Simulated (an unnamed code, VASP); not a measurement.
# The cost of calculations on Pb2Te2

The system is a slab of composition Pb2Te2. A run at the HSE06 level (4 atoms, 4×4×1 k mesh) needed 1.7 min in the unnamed code, on one NVIDIA H100 GPU and 1 thread of an AMD EPYC 7R13 (Zen 3).

Cell: 4 atoms, edges of 4.636, 4.634 and 29.543 Å, angles of 90°. Single points with forces, stress and bands on a path, run with the unnamed code. Settings: no spin polarisation.

| Method | Basis | k mesh | Gap (eV) | Largest force (eV/Å) | Wall time | Hardware | Notes |
| --- | --- | --- | --- | --- | --- | --- | --- |
| PBE | PAW, 420 eV | 6×6×1 | 1.60 | 0.148 | 70 s | 1 thread, AMD EPYC 7R13 (Zen 3) | also fields on a grid |
| r²SCAN | PAW, 500 eV | 6×6×1 | 1.89 | 0.001 | 98 s | 1 thread, AMD EPYC 7R13 (Zen 3) | also fields on a grid |
| HF | PAW, 420 eV | 4×4×1 | 6.47 | 0.264 | 2.2 min | 1 × NVIDIA H100 + 1 thread, AMD EPYC 7R13 (Zen 3) |  |
| HSE06 | PAW, 420 eV | 4×4×1 | 2.13 | 0.087 | 1.7 min | 1 × NVIDIA H100 + 1 thread, AMD EPYC 7R13 (Zen 3) | also fields on a grid |
| PBE0 | PAW, 420 eV | 4×4×1 | 2.73 | 0.091 | 81 s | 1 × NVIDIA H100 + 1 thread, AMD EPYC 7R13 (Zen 3) |  |

No ratio to PBE is drawn for r²SCAN, HSE06 or PBE0, since the runs differ in hardware or settings.

Another structure of this composition, at the start: 4 atoms, edges of 4.652, 4.648 and 29.543 Å, angles of 90°. Relaxations of the atoms and part of the cell, run with the unnamed code. Settings: a 6×6×1 k mesh; no spin polarisation. Each run used one NVIDIA H100 GPU and 1 thread of an AMD EPYC 7R13 (Zen 3).

| Method | Basis | Gap (eV) | Wall time |
| --- | --- | --- | --- |
| LDA | PAW, 420 eV | 1.48 | 30 s |
| r²SCAN | PAW, 500 eV | 1.89 | 77 s |

No cost ratio is given, since the runs differ in settings. A busy host probably lengthened the run of r²SCAN.

Cell: 4 atoms, edges of 4.636, 4.634 and 29.543 Å, angles of 90°. Single points with forces and stress, computed with VASP 6.6.1. Settings: no spin polarisation.

| Method | Basis | k mesh | Gap (eV) | Largest force (eV/Å) | Notes |
| --- | --- | --- | --- | --- | --- |
| PBE | PAW (Pb_d, Te), 400 eV | 6×6×1 | 1.60 | 0.154 | also fields on a grid |
| r²SCAN | PAW (Pb_d, Te), 440 eV | 4×4×1 | 1.96 | 0.034 |  |
| HF | PAW (Pb_d, Te), 400 eV | 4×4×1 | 6.37 | 0.132 |  |
| HSE06 | PAW (Pb_d, Te), 400 eV | 4×4×1 | 2.11 | 0.096 |  |

The starting cell is the same as just above. Relaxation of the atoms and part of the cell, run with the unnamed code. Settings: plane waves to 420 eV with PAW; a 4×4×1 k mesh; no spin polarisation. HSE06 took 4.5 min on one NVIDIA H100 GPU and 1 thread of an AMD EPYC 7R13 (Zen 3). Result: gap 2.14 eV.

Each step of the HSE06 (VASP) run was launched with `mpirun -np 4 vasp_std > vasp.out`.

Times are wall-clock times, each measured once on a shared host, where other jobs can slow it. Other jobs may have used the GPU too. The times of the unnamed code are those of a development build of December 2026. Gaps lie between the cell's highest filled and lowest empty level on the k mesh. Results belong to these settings; their convergence is not shown here.
